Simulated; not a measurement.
How long does r²SCAN take for CH2MgNSi?

CH2MgNSi has 6 atoms, and is taken here as neutral and with spin multiplicity 2. A run at the r²SCAN-D4/def2-SVP level (74 basis functions) needed 1.9 s, on 2 threads of an Intel Xeon at 2.7 GHz. Every run below took under ten seconds.

Neighbour distances include: Mg–Si 2.51 Å, Si–C 1.87 Å, Mg–N 2.55 Å, Mg–C 2.39 Å. Single points, computed with an electronic-structure code. Settings: unrestricted. Each one ran with 2 threads of an Intel Xeon at 2.7 GHz.

Method     Basis                    Energy (hartree)  Wall time  Notes
r²SCAN-D4  def2-SVP (74 functions)  −583.22168        1.9 s      no search from other starts
HF         STO-3G (30 functions)    −574.95282        0.23 s

No cost ratio is given, since the runs differ in settings.

The r²SCAN-D4/def2-SVP run was launched with:
    dft run input.yaml --threads 2 --pin off --max-ram 4350MiB --events-out events.jsonl --progress --plain --runs-dir runs

Times are wall-clock times, each measured once on a shared host, where other jobs can slow it. The times of the program are those of a development build of December 2026. Unless noted, its times include a search for a lower state from other starts. The results hold for the settings shown, and need not be converged.
